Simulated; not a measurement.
# Timings for C2H8AlO: PBE, CCSD(T) and more

C2H8AlO has 12 atoms, and is taken here with a charge of −1 and with spin multiplicity 1. A run at the CCSD(T)/pcseg-1 level (100 basis functions) needed 11 s, on 1 thread of an Intel Xeon at 2.7 GHz. Every run below took under a minute.

Neighbour distances include: Al–O 1.70 Å, Al–C 2.06 Å, C–O 1.37 Å, Al–H 1.62 Å. Single points, computed with an electronic-structure code. Settings: pcseg-1 (100 functions). Each run used 1 thread of an Intel Xeon at 2.7 GHz.

| Method | Energy (hartree) | Correlation energy (hartree) | Wall time | Notes |
| --- | --- | --- | --- | --- |
| PBE | −398.35338 | – | 2.0 s |  |
| revPBE | −398.58861 | – | 2.1 s |  |
| B97M-V | −398.60495 | – | 11 s |  |
| HF | −397.15245 | – | 0.79 s |  |
| B3LYP | −398.73391 | – | 2.5 s |  |
| r²SCAN0-D3(BJ) | −398.55287 | – | 3.9 s |  |
| ωB97X-V | −398.60722 | – | 9.6 s |  |
| MP2 | −397.70976 | −0.55729 | 1.9 s | 8 frozen orbitals |
| CCSD(T) | −397.77263 | −0.62016 | 11 s | 8 frozen orbitals |

With matching settings and hardware, B97M-V took about 5.6 times as long as PBE, B3LYP about 1.2 times and MP2 about as long. No ratio to PBE is drawn for CCSD(T), since the runs differ in settings. MP2 gives 90 % of the correlation energy of CCSD(T).

The CCSD(T) run was launched with `dft run job.yaml --threads 1 --pin off --max-ram 2610MiB --events-out events.jsonl --progress --plain --runs-dir runs`.

Each time is the wall time of a single run on a host shared with other jobs, which makes it rough. The times of the program are those of a development build of December 2026. Unless noted, its times include a search for a lower state from other starts. Results belong to these settings; their convergence is not shown here.
